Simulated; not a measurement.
# The cost of calculations on C2H4AlO

C2H4AlO has 8 atoms, and is taken here as neutral and with spin multiplicity 2. A run at the r²SCAN-D4/def2-SVP level (80 basis functions) needed 4.2 s, on 2 threads of an Intel Xeon at 2.5 GHz (Skylake/Cascade Lake). Every run below took under ten seconds.

Neighbour distances include: Al–O 1.79 Å, Al–C 2.10 to 2.21 Å, C–O 1.32 Å, C–C 1.33 Å. Single points, run with an electronic-structure code. Settings: unrestricted. Each run used 2 threads of an Intel Xeon at 2.5 GHz (Skylake/Cascade Lake).
- r²SCAN-D4 (def2-SVP, 80 functions; no search from other starts): 4.2 s; energy −395.88642 hartree
- HF (STO-3G, 28 functions): 0.57 s; energy −389.93174 hartree

No cost ratio is given, since the runs differ in settings.

The r²SCAN-D4/def2-SVP run was launched with `dft run input.yaml --threads 2 --pin off --max-ram 4350MiB --events-out events.jsonl --progress --plain --runs-dir runs`.

Each time is the wall time of a single run on a shared host, where other jobs can slow it. The times of the program are those of a development build of December 2026. Unless noted, its times include a search for a lower state from other starts. The results hold for the settings shown, and need not be converged.
